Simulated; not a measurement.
# What PBE and HSE06 cost for Al36BN34

The system is a supercell of composition Al36BN34. A run at the HSE06 level (71 atoms, 1×1×1 shifted k mesh) took 6.2 min, on 8 threads of an Arm Neoverse N1, building on an earlier run. Every run below took under ten minutes.

Cell: 71 atoms, edges of 9.389, 9.389 and 10.035 Å, angles of 90°, 90° and 120°, 10.79 Å³ per atom. Single points with forces, computed with an electronic-structure code. Settings: a 1×1×1 shifted k mesh; spin-polarised; total moment held. Each one ran with 8 threads of an Arm Neoverse N1.

| Method | Basis | Gap (eV) | Largest force (eV/Å) | Net moment (μB) | Wall time | Notes |
| --- | --- | --- | --- | --- | --- | --- |
| PBE | PAW (an earlier set), 420 eV | 0.74 | 0.018 | 1.00 | 11 s | started from an earlier run |
| r²SCAN | PAW (an earlier set), 500 eV | 1.25 | 0.261 | 1.00 | 48 s |  |
| HSE06 | PAW (an earlier set), 420 eV | 1.76 | 0.322 | 1.00 | 6.2 min | started from an earlier run; also populations, field gradients and analysis of states |

No ratio to PBE is drawn for r²SCAN or HSE06, since the runs differ in settings. The gap is 1.02 eV wider with HSE06 than with PBE.

The HSE06 run was launched with `dft run input.yaml --threads 8 --pin off --max-ram 19783MiB --backend cpu --events-out ev --progress --plain --runs-dir out`.

Each time is the wall time of a single run on a shared host, where other jobs can slow it. The times of the program are those of a development build of December 2026. With spin, its times can include a search for a lower state. Gaps lie between the cell's highest filled and lowest empty level on the k mesh. The 1×1×1 mesh is coarse, and a denser one would cost more. Results belong to these settings; their convergence is not shown here.
